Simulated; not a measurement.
# C3H3GaMg at 2 levels of theory: results, times and hardware

C3H3GaMg has 8 atoms, and is taken here as neutral and with spin multiplicity 1. A run at the r²SCAN-D4/def2-SVP level (107 basis functions) took 2.6 s, on 2 threads of an Arm Neoverse V1. Every run below took under ten seconds.

Neighbour distances: Mg–Ga 2.61 Å, Ga–C 2.33 to 2.42 Å, C–C 1.26 to 1.37 Å, C–H 1.07 to 1.10 Å. Single points, computed with an electronic-structure code. Each run used 2 threads of an Arm Neoverse V1.
- r²SCAN-D4 (def2-SVP, 107 functions; no search from other starts): 2.6 s; energy −2240.45332 hartree
- HF (STO-3G, 45 functions): 0.89 s; energy −2211.71765 hartree

No ratio is drawn from the two times, since the runs differ in settings.

The r²SCAN-D4/def2-SVP run was launched with `dft run input.yaml --threads 2 --pin off --max-ram 4350MiB --events-out events.jsonl --progress --plain --runs-dir runs`.

Each time is the wall time of a single run on a host shared with other jobs, which makes it rough. The program was a development build of December 2026, and later builds may differ in speed. Unless noted, its times include a search for a lower state from other starts. Results belong to these settings; their convergence is not shown here.
